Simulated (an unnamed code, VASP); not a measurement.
# What r²SCAN cost for Sr4SeS3

The system is a crystal of composition Sr4SeS3. A relaxation of cell and atoms at the r²SCAN+rVV10 level (8 atoms, 6×4×4 k mesh) finished in 2.0 min in the unnamed code, on 4 threads of an Arm Neoverse V2.

Starting cell: 8 atoms, space group Amm2, edges of 4.699, 8.146 and 8.146 Å, angles of 70.7°, 90° and 90°, 36.79 Å³ per atom. Relaxation of cell and atoms, computed with the unnamed code. Further output: fields on a grid. Settings: plane waves to 500 eV with PAW; a 6×4×4 k mesh; no spin polarisation. r²SCAN+rVV10 took 2.0 min on 4 threads of an Arm Neoverse V2. Result: relaxed volume 37.55 Å³/atom, gap 3.16 eV.

The cell is the same as at the start above. Single point with forces and stress, computed with VASP 6.6.1. Settings: plane waves to 500 eV with PAW (S, Se, Sr_sv); a 6×4×4 k mesh; no spin polarisation; PBEsol. Result: gap 2.75 eV, pressure 0.2 GPa, largest force 0.007 eV/Å.

The r²SCAN+rVV10 run was launched with `dft run input.yaml --threads 4 --pin off --max-ram 4608MiB --backend cpu --events-out ev --progress --plain --runs-dir out`.

Times are wall-clock times, each measured once on a shared host, where other jobs can slow it. The unnamed code was a development build of December 2026, and later builds may differ in speed. Gaps are read on the k mesh, which can miss the band edges. The results hold for the settings shown, and need not be converged.
